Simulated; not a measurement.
# The cost of calculations on C8H18S

C8H18S has 27 atoms, and is taken here with a charge of +1 and with spin multiplicity 2. A run at the r²SCAN+rVV10/aug-pcseg-2 level (832 basis functions) finished in 93 s, on one NVIDIA H100 GPU and 4 threads of an AMD EPYC 7R13 (Zen 3).

Neighbour distances: C–S 1.82 Å, C–C 1.52 Å, C–H 1.09 to 1.10 Å. Single points with forces, run with an electronic-structure code.
- r²SCAN+rVV10 (aug-pcseg-2, 832 functions; restricted open-shell): 93 s on one NVIDIA H100 GPU and 4 threads of an AMD EPYC 7R13 (Zen 3); energy −713.38637 hartree
- ωB97 (def2-SVP, 220 functions; unrestricted; no search from other starts): 11 s on 4 threads of an AMD EPYC 7R13 (Zen 3); energy −713.18570 hartree

No cost ratio is given, since the runs differ in hardware and settings.

The r²SCAN+rVV10/aug-pcseg-2 run was launched with `dft run in.yaml --threads 4 --pin off --events-out ev --progress --plain --max-ram 66560MiB --backend cuda --devices 0, --max-vram 37GiB`.

Each time is the wall time of a single run on a shared host, where other jobs can slow it. Other jobs may have used the GPU too. The times of the program are those of a development build of December 2026. Unless noted, its times include a search for a lower state from other starts. The results hold for the settings shown, and need not be converged.
